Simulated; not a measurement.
# The cost of calculations on In3Ga13P16

The system is a periodic cell of composition In3Ga13P16. A run at the HSE06+SOC level (128 atoms, 1×1×1 k mesh) needed 23 min, on one NVIDIA GB200 GPU and 8 threads of an Arm Neoverse V2.

Cell: 128 atoms, space group P1, edges of 15.615 Å, angles of 60°, 21.03 Å³ per atom. Single point with forces, populations and analysis of states, run with an electronic-structure code. Settings: plane waves to 420 eV with fully relativistic PAW; a 1×1×1 k mesh; noncollinear spin. HSE06+SOC took 23 min on one NVIDIA GB200 GPU and 8 threads of an Arm Neoverse V2. Result: gap 2.19 eV, largest force 0.139 eV/Å.

Starting cell: 128 atoms, space group P1, edges of 15.619 Å, angles of 60°, 21.05 Å³ per atom. Relaxation of the atoms and part of the cell, run with an electronic-structure code. Further output: populations. Settings: plane waves to 420 eV with PAW; a 1×1×1 shifted k mesh; no spin polarisation. PBEsol took 7.3 s on one NVIDIA GB200 GPU and 8 threads of an Arm Neoverse V2. Result: relaxed volume 21.03 Å³/atom, gap 1.69 eV.

The HSE06+SOC run was launched with `dft run in.yaml --threads 8 --pin off --max-ram 118750MiB --runs-dir r --events-out ev --progress --plain --backend cuda --devices 0, --max-vram 170GiB`.

Times are wall-clock times, each measured once on a host shared with other jobs, which makes it rough. Other jobs may have used the GPU too. The program was a development build of December 2026, and later builds may differ in speed. With spin, its times can include a search for a lower state. Gaps are read on the k mesh, which can miss the band edges. The results hold for the settings shown, and need not be converged.
